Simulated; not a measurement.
# CHF2OS: results and run times by method

CHF2OS (SMILES FC1O[S+]1F) has 6 atoms, and is taken here with a charge of +1 and with spin multiplicity 1. A run at the r²SCAN-D4/def2-SVP level (79 basis functions) finished in 2.1 s, on 1 thread of an AMD EPYC 7R43 (Zen 3). Every run below took under ten seconds.

Neighbour distances include: S–F 1.59 Å, S–O 1.58 Å, C–S 1.79 Å, C–F 1.32 Å. Single points, computed with an electronic-structure code. Each run used 1 thread of an AMD EPYC 7R43 (Zen 3).

| Method | Basis | Energy (hartree) | Wall time | Notes |
| --- | --- | --- | --- | --- |
| r²SCAN-D4 | def2-SVP (79 functions) | −710.84559 | 2.1 s | no search from other starts |
| HF | STO-3G (30 functions) | −700.72558 | 0.24 s |  |

No ratio is drawn from the two times, since the runs differ in settings.

The r²SCAN-D4/def2-SVP run was launched with `dft run input.yaml --threads 1 --pin off --max-ram 2610MiB --events-out events.jsonl --progress --plain --runs-dir runs`.

Each time is the wall time of a single run on a host shared with other jobs, which makes it rough. The program was a development build of December 2026, and later builds may differ in speed. Unless noted, its times include a search for a lower state from other starts. The results hold for the settings shown, and need not be converged.
